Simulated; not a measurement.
# WB at 5 levels of theory: results, times and hardware

The system is a crystal of composition WB. A run at the HSE06 level (8 atoms, 8×8×8 k mesh) finished in 11 min, on one NVIDIA H100 GPU and 2 threads of an AMD EPYC 7R13 (Zen 3).

Cell: 8 atoms, space group I4_1/amd, edges of 8.747 Å, angles of 159.5°, 159.5° and 29.2°, 10.27 Å³ per atom. Single points with forces and stress, computed with an electronic-structure code. Settings: an 8×8×8 k mesh; no spin polarisation.
- PBE (plane waves to 420 eV with PAW): 2.9 s on 4 threads of an Arm Neoverse V1; no gap, pressure 11.0 GPa, largest force 2.017 eV/Å
- r²SCAN (plane waves to 500 eV with PAW): 3.2 s on 4 threads of an Intel Xeon 6975P-C (Granite Rapids); no gap, pressure 6.1 GPa, largest force 2.086 eV/Å
- HSE06 (plane waves to 420 eV with PAW; also bands on a path): 11 min on one NVIDIA H100 GPU and 2 threads of an AMD EPYC 7R13 (Zen 3); no gap, pressure 3.5 GPa, largest force 2.089 eV/Å
- PBE0 (plane waves to 420 eV with PAW): 3.4 min on one NVIDIA H100 GPU and 2 threads of an AMD EPYC 7R13 (Zen 3); no gap, pressure 3.7 GPa, largest force 2.108 eV/Å

No ratio to PBE is drawn for r²SCAN, HSE06 or PBE0, since the runs differ in hardware and settings. The forces show that the atoms are well away from equilibrium.

The starting cell is the same as above. Relaxations of cell and atoms, computed with an electronic-structure code. Settings: a 12×12×12 k mesh; no spin polarisation. Each one ran with 4 threads of an Intel Xeon at 2.5 GHz (Skylake/Cascade Lake).
- LDA (plane waves to 420 eV with PAW; also fields on a grid): 1.8 min; relaxed volume 10.08 Å³/atom, no gap
- r²SCAN (plane waves to 500 eV with PAW): 3.8 min; relaxed volume 10.34 Å³/atom, no gap

No ratio is drawn from the two times, since the runs differ in settings.

The r²SCAN (relaxation) run was launched with `dft run input.yaml --threads 4 --pin off --max-ram 11264MiB --backend cpu --events-out ev --progress --plain --runs-dir out`.

Times are wall-clock times, each measured once on a host shared with other jobs, which makes it rough. Other jobs may have used the GPU too. The times of the program are those of a development build of December 2026. The results hold for the settings shown, and need not be converged.
